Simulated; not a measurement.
# Timings for CH3F3Ge: PBE, PBE0 and more

CH3F3Ge has 8 atoms, and is taken here as neutral and with spin multiplicity 3, which need not be its ground state. A run at the PBE0-D4/def2-TZVP level (190 basis functions) took 10 s, on 4 threads of an Arm Neoverse N1.

Neighbour distances: Ge–C 2.00 Å, C–F 1.34 Å, Ge–H 1.53 Å. Single points, run with an electronic-structure code. Settings: def2-TZVP (190 functions); unrestricted; no search from other starts. Each run used 4 threads of an Arm Neoverse N1.

| Method | Energy (hartree) | Wall time | Notes |
| --- | --- | --- | --- |
| PBE-D4 | −2415.66937 | 5.5 s | started from an earlier run |
| r²SCAN-D4 | −2416.15693 | 12 s | started from an earlier run |
| PBE0-D4 | −2415.71102 | 10 s |  |

No ratio to PBE-D4 is drawn for r²SCAN-D4 or PBE0-D4, because of different settings or a start from an earlier run.

The PBE0-D4 run was launched with `dft run in.yaml --threads 4 --pin off --events-out ev --progress --plain --max-ram 3916MiB`.

Each time is the wall time of a single run on a shared host, where other jobs can slow it. The program was a development build of December 2026, and later builds may differ in speed. Results belong to these settings; their convergence is not shown here.
